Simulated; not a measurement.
# What PBE and CCSD(T) cost for Ge3Si4

Ge3Si4 has 7 atoms, and is taken here as neutral and with spin multiplicity 1. A run at the CCSD(T)/def2-SVP level (168 basis functions) took 48 s, on 4 threads of an Arm Neoverse V2, building on an earlier run. Every run below took under a minute.

Neighbour distances: Ge–Si 2.43 to 2.75 Å, Si–Si 2.52 to 2.56 Å. Single points, computed with an electronic-structure code. Settings: no search from other starts; started from an earlier run. Each one ran with 4 threads of an Arm Neoverse V2.

| Method | Basis | Energy (hartree) | Correlation energy (hartree) | HOMO–LUMO gap (eV) | Dipole (D) | Wall time | Notes |
| --- | --- | --- | --- | --- | --- | --- | --- |
| PBE-D4 | def2-TZVP (292 functions) | −7387.60716 | – | 1.71 | – | 6.5 s |  |
| B97M-V | def2-TZVP (292 functions) | −7387.62100 | – | 1.98 | – | 30 s |  |
| r²SCAN-D4 | def2-TZVP (292 functions) | −7388.95665 | – | 1.91 | – | 18 s |  |
| PBE0-D4 | def2-TZVP (292 functions) | −7387.83759 | – | 3.07 | 0.45 | 24 s | also forces |
| r²SCANh-D4 | def2-TZVP (292 functions) | −7388.92141 | – | 2.42 | – | 24 s |  |
| ωB97X-V | def2-TZVP (292 functions) | −7388.26005 | – | 6.57 | – | 41 s |  |
| MP2 | def2-TZVP (292 functions) | −7383.02851 | −1.22080 | – | – | 16 s | 47 frozen orbitals |
| RPA@PBE | def2-TZVP (292 functions) | −7383.48955 | −1.79666 | – | – | 16 s | 47 frozen orbitals |
| CCSD(T) | def2-SVP (168 functions) | −7381.71186 | −1.10211 | – | – | 48 s | 47 frozen orbitals |

No ratio to PBE-D4/def2-TZVP is drawn for the higher levels, because of different settings or a start from an earlier run.

The CCSD(T)/def2-SVP run was launched with `dft run in.yaml --threads 4 --pin off --events-out ev --progress --plain --max-ram 4787MiB`.

Each time is the wall time of a single run on a shared host, where other jobs can slow it. The program was a development build of December 2026, and later builds may differ in speed. The results hold for the settings shown, and need not be converged.
